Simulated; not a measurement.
# How long does PBE0 take for C32H24F6S6?

C32H24F6S6 has 68 atoms, and is taken here with a charge of +1 and with spin multiplicity 2. A run at the PBE0-D4/def2-SVP level (760 basis functions) took 18 s, on one NVIDIA H100 GPU and 4 threads of an AMD EPYC 7R13 (Zen 3).

Neighbour distances: C–S 1.73 to 1.75 Å, C–F 1.35 to 1.36 Å, C–C 1.38 to 1.50 Å, C–H 1.10 to 1.11 Å. Single points, run with an electronic-structure code. Settings: def2-SVP (760 functions); unrestricted; no search from other starts; density fitting. Each run used one NVIDIA H100 GPU and 4 threads of an AMD EPYC 7R13 (Zen 3).

| Method | Energy (hartree) | Wall time | Notes |
| --- | --- | --- | --- |
| PBE-D4 | −4216.81070 | 12 s | started from an earlier run |
| PBE0-D4 | −4217.07164 | 18 s |  |

No ratio is drawn from the two times, since the runs differ in settings.

The PBE0-D4 run was launched with `dft run in.yaml --threads 4 --pin off --events-out ev --progress --plain --max-ram 66560MiB --backend cuda --devices 0, --max-vram 37GiB`.

Each time is the wall time of a single run on a host shared with other jobs, which makes it rough. Other jobs may have used the GPU too. The program was a development build of December 2026, and later builds may differ in speed. The results hold for the settings shown, and need not be converged.
